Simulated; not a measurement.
# How long does CCSD(T) take for CH3GeN?

CH3GeN (SMILES [NH-][CH]=[GeH]) has 6 atoms, and is taken here with a charge of −1 and with spin multiplicity 2. A run at the CCSD(T)/def2-SVPD level (102 basis functions) finished in 24 s, on 2 threads of an Intel Xeon Platinum 8259CL (Cascade Lake). Every run below took under a minute.

Neighbour distances include: Ge–C 2.00 Å, C–N 1.30 Å, Ge–H 1.63 Å, N–H 1.03 Å. Single points, run with an electronic-structure code. Settings: unrestricted. Hardware for each run: 2 threads of an Intel Xeon Platinum 8259CL (Cascade Lake).
- MP2 (def2-TZVPPD, 179 functions; 11 frozen orbitals): 6.0 s; energy −2170.02350 hartree, correlation energy −0.60378 hartree
- CCSD(T) (def2-SVPD, 102 functions; 11 frozen orbitals): 24 s; energy −2169.63072 hartree, correlation energy −0.58010 hartree

No ratio is drawn from the two times, since the runs differ in settings.

The CCSD(T)/def2-SVPD run was launched with `dft run input.yaml --threads 2 --pin off --max-ram 4350MiB --events-out events.jsonl --progress --plain --runs-dir runs`.

Times are wall-clock times, each measured once on a shared host, where other jobs can slow it. The times of the program are those of a development build of December 2026. Unless noted, its times include a search for a lower state from other starts. The results hold for the settings shown, and need not be converged.
